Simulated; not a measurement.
Timings for Ba2Ta2O7: PBE and r²SCAN

The system is a periodic cell of composition Ba2Ta2O7. A run at the r²SCAN level (22 atoms, 4×4×4 k mesh) took 3.0 min, on 1 thread of an Arm Neoverse V1. Every run below took under five minutes.

Cell: 22 atoms, space group Imma, edges of 7.780 Å, angles of 120.4°, 91.8° and 117.5°, 15.35 Å³ per atom. Single points with forces, stress, populations and field gradients, computed with an electronic-structure code. Settings: a 4×4×4 k mesh; no spin polarisation. Hardware for each run: 1 thread of an Arm Neoverse V1.

Method  Basis        Gap (eV)  Pressure (GPa)  Largest force (eV/Å)  Wall time  Notes
PBE     PAW, 420 eV  3.00      −2.1            0.026                 1.9 min    also fields on a grid
r²SCAN  PAW, 500 eV  3.38      −5.7            0.386                 3.0 min

No cost ratio is given, since the runs differ in settings.

The r²SCAN run was launched with:
    dft run input.yaml --threads 1 --pin off --max-ram 2560MiB --backend cpu --events-out ev --progress --plain --runs-dir out

Times are wall-clock times, each measured once on a shared host, where other jobs can slow it. The times of the program are those of a development build of December 2026. Gaps are read on the k mesh, which can miss the band edges. Results belong to these settings; their convergence is not shown here.
